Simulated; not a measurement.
# Timings for C3H7ClSn: r²SCAN and PBE0

C3H7ClSn (SMILES CC[CH2][Sn][Cl]) has 12 atoms, and is taken here as neutral and with spin multiplicity 3, which need not be its ground state. A run at the PBE0/def2-SVPD level (175 basis functions) needed 12 s, on 2 threads of an Arm Neoverse V1. Every run below took under a minute.

Neighbour distances: Sn–Cl 2.41 Å, Sn–C 2.21 Å, C–C 1.52 Å, C–H 1.10 to 1.11 Å. Single point, computed with an electronic-structure code. Settings: def2-SVPD (175 functions); unrestricted; core potential. PBE0 took 12 s on 2 threads of an Arm Neoverse V1. Result: energy −792.50212 hartree.

Another geometry was used too. Neighbour distances: Sn–Cl 2.36 Å, Sn–C 2.30 Å, C–C 1.52 to 1.53 Å, C–H 1.09 to 1.10 Å. Single point, computed with an electronic-structure code. Settings: def2-SVP (121 functions); unrestricted; no search from other starts; core potential. r²SCAN-D4 took 5.4 s on 2 threads of an Arm Neoverse V1. Result: energy −792.75589 hartree.

The PBE0/def2-SVPD run was launched with `dft run input.yaml --threads 2 --pin off --max-ram 5220MiB --events-out events.jsonl --progress --plain --runs-dir runs`.

Times are wall-clock times, each measured once on a host shared with other jobs, which makes it rough. The program was a development build of December 2026, and later builds may differ in speed. Unless noted, its times include a search for a lower state from other starts. Results belong to these settings; their convergence is not shown here.
